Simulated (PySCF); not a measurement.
# What revPBE and PBE0 cost for C7H10O

C7H10O (SMILES O=CC1=CCCCC1) has 18 atoms, and is taken here as neutral and with spin multiplicity 1. A TDDFT calculation at the PBE0/def2-SVPD level (243 basis functions) finished in 43 s in PySCF, on 1 thread of an Intel Xeon Platinum 8488C (Sapphire Rapids).

Neighbour distances: C–O 1.21 Å, C–C 1.34 to 1.53 Å, C–H 1.08 to 1.11 Å. TDDFT calculations with polarisability, computed with PySCF 2.14.0 (with in-house routines). Settings: def2-SVPD (243 functions); density fitting. Each one ran with 1 thread of an Intel Xeon Platinum 8488C (Sapphire Rapids).
- revPBE (6 singlets and 2 triplets): 55 s; lowest singlet excitation 3.39 eV, HOMO–LUMO gap 3.21 eV
- PBE0 (6 singlets and 2 triplets): 43 s; lowest singlet excitation 3.81 eV, HOMO–LUMO gap 5.81 eV

No cost ratio is given, since the runs differ in settings.

Each time is the wall time of a single run on a host shared with other jobs, which makes it rough. Results belong to these settings; their convergence is not shown here.
